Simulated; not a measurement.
# C2H4SSi: results and run times by method

C2H4SSi has 8 atoms, and is taken here as neutral and with spin multiplicity 1. A run at the CCSD(T)/def2-TZVPP level (202 basis functions) took 62 s, on 2 threads of an Intel Xeon Platinum 8488C (Sapphire Rapids). Every run below took under five minutes.

Neighbour distances include: Si–S 2.40 Å, Si–C 1.86 Å, C–C 1.21 Å, S–H 1.35 Å. Single points, computed with an electronic-structure code. Settings: def2-TZVPP (202 functions). Each run used 2 threads of an Intel Xeon Platinum 8488C (Sapphire Rapids).
- PBE-D4: 2.4 s; energy −765.82308 hartree
- r²SCAN-D4: 3.0 s; energy −766.13659 hartree
- B3LYP-D4: 3.4 s; energy −766.29655 hartree
- PBE0-D4: 2.9 s; energy −765.88422 hartree, HOMO–LUMO gap 4.88 eV
- ωB97M-V: 8.0 s; energy −766.16298 hartree
- CCSD(T) (12 frozen orbitals): 62 s; energy −765.14746 hartree, correlation energy −0.68095 hartree

With matching settings and hardware, r²SCAN-D4 took about 1.2 times as long as PBE-D4, ωB97M-V about 3.3 times and CCSD(T) about 26 times.

The CCSD(T) run was launched with `dft run in.yaml --threads 2 --pin off --events-out ev --progress --plain --max-ram 4352MiB`.

Each time is the wall time of a single run on a shared host, where other jobs can slow it. The times of the program are those of a development build of December 2026. Unless noted, its times include a search for a lower state from other starts. The results hold for the settings shown, and need not be converged.
